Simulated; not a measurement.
# What PBE and CCSD(T) cost for C2H4Cl2CuN2

C2H4Cl2CuN2 has 11 atoms, and is taken here with a charge of +1 and with spin multiplicity 3, which need not be its ground state. A run at the CCSD(T)/def2-SVP level (143 basis functions) finished in 3.4 min, on 4 threads of an Arm Neoverse V1, building on an earlier run.

Neighbour distances include: Cu–Cl 2.19 Å, Cu–N 2.00 Å, C–N 1.29 Å, C–C 1.47 Å. Single points, run with an electronic-structure code. Settings: unrestricted; no search from other starts. Hardware for each run: 4 threads of an Arm Neoverse V1.

| Method | Basis | Energy (hartree) | Correlation energy (hartree) | Wall time | Notes |
| --- | --- | --- | --- | --- | --- |
| PBE-D4 | def2-TZVP (267 functions) | −2748.06582 | – | 25 s | started from an earlier run |
| PBE0-D4 | def2-TZVP (267 functions) | −2748.11633 | – | 2.0 min |  |
| PBE-QIDH | def2-TZVP (267 functions) | −2747.59319 | – | 64 s | 23 frozen orbitals; started from an earlier run |
| CCSD(T) | def2-SVP (143 functions) | −2745.19827 | −1.16567 | 3.4 min | 23 frozen orbitals; started from an earlier run |

No ratio to PBE-D4/def2-TZVP is drawn for PBE0-D4/def2-TZVP, PBE-QIDH/def2-TZVP or CCSD(T)/def2-SVP, because of different settings or a start from an earlier run. ⟨S²⟩ of the unrestricted determinant reaches 2.43, against 2.00 for a pure spin state. The T1 diagnostic reaches 0.054, so coupled cluster is less dependable here than usual.

The starting geometry is the same as above. Geometry optimisation, run with an electronic-structure code. Settings: def2-SVP (143 functions); unrestricted; no search from other starts. r²SCAN-D4 took 73 s on 4 threads of an Arm Neoverse V1. Result: energy −2747.96870 hartree.

The CCSD(T)/def2-SVP run was launched with `dft run in.yaml --threads 4 --pin off --events-out ev --progress --plain --max-ram 4787MiB`.

Times are wall-clock times, each measured once on a shared host, where other jobs can slow it. The program was a development build of December 2026, and later builds may differ in speed. The results hold for the settings shown, and need not be converged.
